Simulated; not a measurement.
# What PBE0 and CCSD(T) cost for GaNSO

GaNSO (SMILES O=S=[N][Ga]) has 4 atoms, and is taken here as neutral and with spin multiplicity 1. A run at the CCSD(T)/def2-TZVPP level (152 basis functions) finished in 56 s, on 1 thread of an Intel Xeon at 2.5 GHz (Skylake/Cascade Lake).

Neighbour distances: Ga–N 1.94 Å, S–O 1.48 Å, N–S 1.51 Å. Single points, run with an electronic-structure code. Hardware for each run: 1 thread of an Intel Xeon at 2.5 GHz (Skylake/Cascade Lake).

| Method | Basis | Energy (hartree) | Correlation energy (hartree) | HOMO–LUMO gap (eV) | Dipole (D) | Wall time | Notes |
| --- | --- | --- | --- | --- | --- | --- | --- |
| PBE0 | def2-TZVPD (177 functions) | −2452.55403 | – | 4.24 | 2.37 | 16 s | also forces |
| CCSD(T) | def2-TZVPP (152 functions) | −2450.99096 | −0.85702 | – | – | 56 s | 16 frozen orbitals |

No ratio is drawn from the two times, since the runs differ in settings.

The CCSD(T)/def2-TZVPP run was launched with `dft run input.yaml --threads 1 --pin off --max-ram 2610MiB --events-out events.jsonl --progress --plain --runs-dir runs`.

Each time is the wall time of a single run on a host shared with other jobs, which makes it rough. The times of the program are those of a development build of December 2026. Unless noted, its times include a search for a lower state from other starts. The results hold for the settings shown, and need not be converged.
